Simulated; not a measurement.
# Timings for SiH4Se2S: HF and r²SCAN

SiH4Se2S has 8 atoms, and is taken here as neutral and with spin multiplicity 1. A run at the r²SCAN-D4/def2-SVP level (120 basis functions) took 8.1 s, on 2 threads of an AMD EPYC (Zen 3).

Neighbour distances: Se–S 2.15 Å, Si–Se 2.33 to 2.66 Å, Si–S 2.26 Å, Se–H 1.44 to 1.47 Å. No bond of normal length joins SiH2Se2S, H and H, which come within 0.79 Å. Single points, computed with an electronic-structure code. Each one ran with 2 threads of an AMD EPYC (Zen 3).

| Method | Basis | Energy (hartree) | Wall time | Notes |
| --- | --- | --- | --- | --- |
| r²SCAN-D4 | def2-SVP (120 functions) | −5492.32334 | 8.1 s | no search from other starts |
| HF | STO-3G (58 functions) | −5428.16883 | 2.3 s |  |

No ratio is drawn from the two times, since the runs differ in settings.

The r²SCAN-D4/def2-SVP run was launched with `dft run input.yaml --threads 2 --pin off --max-ram 4350MiB --events-out events.jsonl --progress --plain --runs-dir runs`.

Times are wall-clock times, each measured once on a host shared with other jobs, which makes it rough. The times of the program are those of a development build of December 2026. Unless noted, its times include a search for a lower state from other starts. Results belong to these settings; their convergence is not shown here.
